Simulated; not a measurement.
# SiH3Se3Cl: results and run times by method

SiH3Se3Cl (SMILES Cl[SiH2][Se][Se][SeH]) has 8 atoms, and is taken here as neutral and with spin multiplicity 1. A run at the r²SCAN-D4/def2-SVP level (147 basis functions) needed 2.7 s, on 2 threads of an Intel Xeon Platinum 8488C (Sapphire Rapids). Every run below took under ten seconds.

Neighbour distances include: Se–Se 2.30 to 2.35 Å, Si–Se 2.31 Å, Si–Cl 2.01 Å, Se–H 1.46 Å. Single points, run with an electronic-structure code. Hardware for each run: 2 threads of an Intel Xeon Platinum 8488C (Sapphire Rapids).
- r²SCAN-D4 (def2-SVP, 147 functions; no search from other starts): 2.7 s; energy −7955.07766 hartree, HOMO–LUMO gap 3.37 eV
- HF (STO-3G, 75 functions): 0.75 s; energy −7862.72322 hartree

No ratio is drawn from the two times, since the runs differ in settings.

The r²SCAN-D4/def2-SVP run was launched with `dft run input.yaml --threads 2 --pin off --max-ram 6090MiB --events-out events.jsonl --progress --plain --runs-dir runs`.

Times are wall-clock times, each measured once on a shared host, where other jobs can slow it. The times of the program are those of a development build of December 2026. Unless noted, its times include a search for a lower state from other starts. The results hold for the settings shown, and need not be converged.
